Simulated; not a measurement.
# How long does MP2 take for CH5FN2Te?

CH5FN2Te has 10 atoms, and is taken here with a charge of −1 and with spin multiplicity 2. A run at the MP2/ANO-RCC-VTZP level (258 basis functions) finished in 47 s, on 4 threads of an Arm Neoverse V2. Every run below took under a minute.

Neighbour distances include: C–Te 2.19 Å, C–F 1.42 Å, C–N 1.40 to 1.41 Å, Te–H 1.66 Å. Single point, run with an electronic-structure code. Settings: def2-TZVPP (244 functions); restricted open-shell; core potential. r²SCANh took 20 s on 4 threads of an Arm Neoverse V2. Result: energy −518.50850 hartree.

Another geometry was used too. Neighbour distances include: C–Te 2.17 Å, C–F 1.01 Å, C–N 1.64 to 1.67 Å, Te–H 1.80 Å. No bond of normal length joins CH4FN2Te and H, which come within 1.47 Å. The geometry need not be a minimum. Single point, computed with an electronic-structure code. Settings: ANO-RCC-VTZP (258 functions); unrestricted. MP2 (22 frozen orbitals) took 47 s on 4 threads of an Arm Neoverse V2. Result: energy −7041.06925 hartree, correlation energy −1.47950 hartree.

The MP2/ANO-RCC-VTZP run was launched with `dft run in.yaml --threads 4 --pin off --events-out ev --progress --plain --max-ram 10444MiB`.

Each time is the wall time of a single run on a host shared with other jobs, which makes it rough. The program was a development build of December 2026, and later builds may differ in speed. Unless noted, its times include a search for a lower state from other starts. The results hold for the settings shown, and need not be converged.
